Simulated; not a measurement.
How long does CCSD(T) take for C5H6BrNO?

C5H6BrNO (SMILES N#CC1COCC1Br) has 14 atoms, and is taken here as neutral and with spin multiplicity 1. A run at the CCSD(T)/def2-SVP level (160 basis functions) finished in 3.2 min, on 2 threads of an Intel Xeon at 2.5 GHz (Skylake/Cascade Lake).

Neighbour distances include: C–Br 1.97 Å, C–O 1.42 Å, C–N 1.16 Å, C–C 1.45 to 1.54 Å. Single points, computed with an electronic-structure code. Hardware for each run: 2 threads of an Intel Xeon at 2.5 GHz (Skylake/Cascade Lake).

Method   Basis                       Energy (hartree)  Correlation energy (hartree)  Wall time  Notes
MP2      def2-TZVPP (349 functions)  −2896.16753       −1.51312                      55 s       16 frozen orbitals
CCSD(T)  def2-SVP (160 functions)    −2895.29611       −1.32623                      3.2 min    16 frozen orbitals

No cost ratio is given, since the runs differ in settings.

Another geometry was used too. Neighbour distances include: C–Br 1.96 Å, C–O 1.41 Å, C–N 1.14 Å, C–C 1.45 to 1.54 Å. Single point, computed with an electronic-structure code. Settings: def2-SVP (160 functions); no search from other starts. r²SCAN-D4 took 7.5 s on 2 threads of an Intel Xeon at 2.5 GHz (Skylake/Cascade Lake). Result: energy −2897.49501 hartree, HOMO–LUMO gap 4.83 eV.

The CCSD(T)/def2-SVP run was launched with:
    dft run input.yaml --threads 2 --pin off --max-ram 5220MiB --events-out events.jsonl --progress --plain --runs-dir runs

Times are wall-clock times, each measured once on a host shared with other jobs, which makes it rough. The times of the program are those of a development build of December 2026. Unless noted, its times include a search for a lower state from other starts. The results hold for the settings shown, and need not be converged.
